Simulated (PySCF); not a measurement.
# What BP86 and ωB97X cost for CeH2S2

CeH2S2 has 5 atoms, and is taken here with a charge of +1 and with spin multiplicity 1. A run at the ωB97X level (79 basis functions) needed 3.6 s in PySCF, on 2 threads of an Arm Neoverse V2, building on an earlier run.

Neighbour distances: Ce–S 2.60 Å, S–H 1.37 Å. Single points with forces, computed with PySCF 2.14.0. Settings: Ce lcecp-1-SVP with ECP47, S def2-SVP, H def2-SVP (79 functions); density fitting; one f electron in the core, outside the multiplicity; started from an earlier run. Hardware for each run: 2 threads of an Arm Neoverse V2.
- BP86: 3.5 s; energy −829.57481 hartree, HOMO–LUMO gap 3.21 eV
- r²SCAN: 4.5 s; energy −829.38912 hartree, HOMO–LUMO gap 3.66 eV
- HF: 1.5 s; energy −827.65804 hartree, HOMO–LUMO gap 9.42 eV
- ωB97X: 3.6 s; energy −829.41007 hartree, HOMO–LUMO gap 8.92 eV

No ratio to BP86 is drawn for r²SCAN or ωB97X, because of a start from an earlier run.

The ωB97X run was launched with `OMP_NUM_THREADS=2 python run.py`.

Times are wall-clock times, each measured once on a host shared with other jobs, which makes it rough. The results hold for the settings shown, and need not be converged.
